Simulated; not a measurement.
# Timings for LuOBr: PBE, HSE06 and more

The system is a crystal of composition LuOBr. A run at the HSE06 level (6 atoms, 4×4×2 k mesh) needed 2.6 min, on one NVIDIA H100 GPU and 2 threads of an AMD EPYC 7R13 (Zen 3). Every run below took under five minutes.

Cell: 6 atoms, space group P4/nmm, edges of 3.743, 3.743 and 8.292 Å, angles of 90°, 19.37 Å³ per atom. Single points with forces and stress, run with an electronic-structure code. Settings: no spin polarisation.

| Method | Basis | k mesh | Gap (eV) | Pressure (GPa) | Largest force (eV/Å) | Wall time | Hardware | Notes |
| --- | --- | --- | --- | --- | --- | --- | --- | --- |
| PBE | PAW, 420 eV | 6×6×2 | 4.20 | 3.6 | 0.254 | 4.1 s | 4 threads, Arm Neoverse N1 |  |
| r²SCAN | PAW, 500 eV | 8×8×4 | 4.78 | 1.2 | 0.007 | 14 s | 2 threads, AMD EPYC 7R13 (Zen 3) | also bands on a path |
| HF | PAW, 420 eV | 4×4×2 | 12.60 | 8.7 | 0.311 | 44 s | 1 × NVIDIA H100 + 2 threads, AMD EPYC 7R13 (Zen 3) | also bands on a path |
| HSE06 | PAW, 420 eV | 4×4×2 | 5.50 | 2.1 | 0.027 | 2.6 min | 1 × NVIDIA H100 + 2 threads, AMD EPYC 7R13 (Zen 3) | also bands on a path |
| PBE0 | PAW, 420 eV | 4×4×2 | 6.22 | 2.1 | 0.032 | 46 s | 1 × NVIDIA H100 + 2 threads, AMD EPYC 7R13 (Zen 3) | also bands on a path |

No ratio to PBE is drawn for r²SCAN, HSE06 or PBE0, since the runs differ in hardware and settings.

Starting cell: 6 atoms, space group P4/nmm, edges of 3.765, 3.765 and 8.354 Å, angles of 90°, 19.73 Å³ per atom. Relaxations of cell and atoms, computed with an electronic-structure code. Settings: an 8×8×4 k mesh; no spin polarisation.

| Method | Basis | Relaxed volume (Å³/atom) | Gap (eV) | Wall time | Hardware |
| --- | --- | --- | --- | --- | --- |
| PBEsol-D3(BJ) | PAW, 420 eV | 18.05 | 3.97 | 4.1 min | 1 thread, Arm Neoverse V1 |
| r²SCAN | PAW (an earlier set), 500 eV | 20.33 | 4.92 | 84 s | 2 threads, Intel Xeon 6975P-C (Granite Rapids) |

No ratio is drawn from the two times, since the runs differ in hardware and settings.

The r²SCAN (relaxation) run was launched with `dft run input.yaml --threads 2 --pin off --max-ram 5632MiB --backend cpu --events-out ev --progress --plain --runs-dir out`.

Each time is the wall time of a single run on a host shared with other jobs, which makes it rough. Other jobs may have used the GPU too. The program was a development build of December 2026, and later builds may differ in speed. Gaps are read on the k mesh, which can miss the band edges. The results hold for the settings shown, and need not be converged.
